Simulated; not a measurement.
How long does r²SCAN take for C5H10N?

C5H10N (SMILES C#[N+]CCCC) has 16 atoms, and is taken here with a charge of +1 and with spin multiplicity 1. A run at the r²SCAN-D4/def2-SVP level (134 basis functions) finished in 1.7 s, on 4 threads of an Arm Neoverse V1. Every run below took under ten seconds.

Neighbour distances: C–N 1.14 to 1.36 Å, C–C 1.52 to 1.55 Å, C–H 1.06 to 1.10 Å. Single points, computed with an electronic-structure code. Each run used 4 threads of an Arm Neoverse V1.

Method     Basis                     Energy (hartree)  Wall time  Notes
r²SCAN-D4  def2-SVP (134 functions)  −250.64911        1.7 s      no search from other starts
HF         STO-3G (40 functions)     −246.34773        0.14 s

No cost ratio is given, since the runs differ in settings.

The r²SCAN-D4/def2-SVP run was launched with:
    dft run input.yaml --threads 4 --pin off --max-ram 7830MiB --events-out events.jsonl --progress --plain --runs-dir runs

Each time is the wall time of a single run on a shared host, where other jobs can slow it. The program was a development build of December 2026, and later builds may differ in speed. Unless noted, its times include a search for a lower state from other starts. Results belong to these settings; their convergence is not shown here.
